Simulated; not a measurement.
# Timings for CH7ClSi3: PBE, CCSD(T) and more

CH7ClSi3 has 12 atoms, and is taken here as neutral and with spin multiplicity 1. A run at the CCSD(T)/def2-TZVPP level (297 basis functions) finished in 3.1 min, on 4 threads of an Arm Neoverse V2.

Neighbour distances: Si–Si 2.52 Å, C–Cl 1.80 Å, Si–C 1.84 to 1.96 Å, Si–H 1.48 to 1.61 Å. Single points, computed with an electronic-structure code. Hardware for each run: 4 threads of an Arm Neoverse V2.

| Method | Basis | Energy (hartree) | Correlation energy (hartree) | HOMO–LUMO gap (eV) | Dipole (D) | Wall time | Notes |
| --- | --- | --- | --- | --- | --- | --- | --- |
| PBE-D4 | def2-TZVPP (297 functions) | −1370.30346 | – | 3.44 | 1.93 | 3.1 s | also forces |
| r²SCAN-D4 | def2-TZVPP (297 functions) | −1370.85364 | – | 3.79 | 2.10 | 6.5 s | also forces |
| PBE0-D4 | def2-TZVPP (297 functions) | −1370.43098 | – | 5.23 | – | 4.3 s |  |
| ωB97M-V | def2-TZVPP (297 functions) | −1370.87342 | – | 9.11 | 2.09 | 16 s | also forces |
| ωB97X-V | def2-TZVPP (297 functions) | −1370.77013 | – | 9.41 | – | 11 s |  |
| B2PLYP | def2-TZVPP (297 functions) | −1370.44895 | – | – | – | 7.0 s | 21 frozen orbitals |
| MP2 | def2-QZVPP (547 functions) | −1369.05599 | −0.79176 | – | – | 26 s | 21 frozen orbitals |
| CCSD(T) | def2-TZVPP (297 functions) | −1369.06661 | −0.84358 | – | – | 3.1 min | 21 frozen orbitals |

With matching settings and hardware, r²SCAN-D4/def2-TZVPP took about 2.1 times as long as PBE-D4/def2-TZVPP, and ωB97M-V/def2-TZVPP about 4.9 times. No ratio to PBE-D4/def2-TZVPP is drawn for the other higher levels, since the runs differ in settings.

The CCSD(T)/def2-TZVPP run was launched with `dft run in.yaml --threads 4 --pin off --events-out ev --progress --plain --max-ram 10444MiB`.

Each time is the wall time of a single run on a shared host, where other jobs can slow it. The times of the program are those of a development build of December 2026. Unless noted, its times include a search for a lower state from other starts. Results belong to these settings; their convergence is not shown here.
